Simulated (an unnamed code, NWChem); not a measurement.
# CH2F3Si: results and run times by method

CH2F3Si (SMILES FC(F)(F)[SiH2-]) has 7 atoms, and is taken here with a charge of −1 and with spin multiplicity 1. A run at the B3LYP/6-31G* level (83 basis functions) needed 36 s in NWChem, on 1 thread of an Intel Xeon 6975P-C (Granite Rapids).

Neighbour distances: Si–C 1.94 Å, C–F 1.37 to 1.38 Å, Si–H 1.48 Å. Single points with forces, run with NWChem 7.3.0. Each one ran with 1 thread of an Intel Xeon 6975P-C (Granite Rapids).
- HF (3-21G, 53 functions): 3.3 s; energy −622.92101 hartree
- B3LYP (6-31G*, 83 functions; Cartesian functions): 36 s; energy −628.32332 hartree, HOMO–LUMO gap 5.65 eV

No ratio is drawn from the two times, since the runs differ in settings. The highest filled level lies above zero in at least one run, where the extra charge is then held only by the finite basis.

Another geometry was used too. Neighbour distances: Si–C 1.94 Å, C–F 1.34 to 1.35 Å, Si–H 1.48 Å. Single point with forces, run with the unnamed code. Settings: cc-pVTZ (182 functions), r²SCAN-D3(BJ). Result: energy −628.29483 hartree.

The B3LYP/6-31G* run was launched with `python run.py`.

Each time is the wall time of a single run on a shared host, where other jobs can slow it. The unnamed code was a development build of December 2026. Results belong to these settings; their convergence is not shown here.
